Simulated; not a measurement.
# Timings for AlSi2NH: HF and r²SCAN

AlSi2NH has 5 atoms, and is taken here with a charge of −1 and with spin multiplicity 3, which need not be its ground state. A run at the r²SCAN-D4/def2-SVPD level (100 basis functions) finished in 6.3 s, on 1 thread of an Intel Xeon at 2.7 GHz. Every run below took under ten seconds.

Neighbour distances: Si–Si 2.24 Å, Al–Si 2.39 Å, Si–N 1.58 Å. No bond of normal length joins AlSi2N and H, which come within 2.01 Å. Single points, run with an electronic-structure code. Settings: unrestricted. Hardware for each run: 1 thread of an Intel Xeon at 2.7 GHz.
- r²SCAN-D4 (def2-SVPD, 100 functions; no search from other starts): 6.3 s; energy −876.26917 hartree
- HF (STO-3G, 33 functions): 1.1 s; energy −864.13422 hartree

No ratio is drawn from the two times, since the runs differ in settings. ⟨S²⟩ of the unrestricted determinant reaches 3.05, against 2.00 for a pure spin state.

The r²SCAN-D4/def2-SVPD run was launched with `dft run input.yaml --threads 1 --pin off --max-ram 2610MiB --events-out events.jsonl --progress --plain --runs-dir runs`.

Times are wall-clock times, each measured once on a host shared with other jobs, which makes it rough. The program was a development build of December 2026, and later builds may differ in speed. Unless noted, its times include a search for a lower state from other starts. Results belong to these settings; their convergence is not shown here.
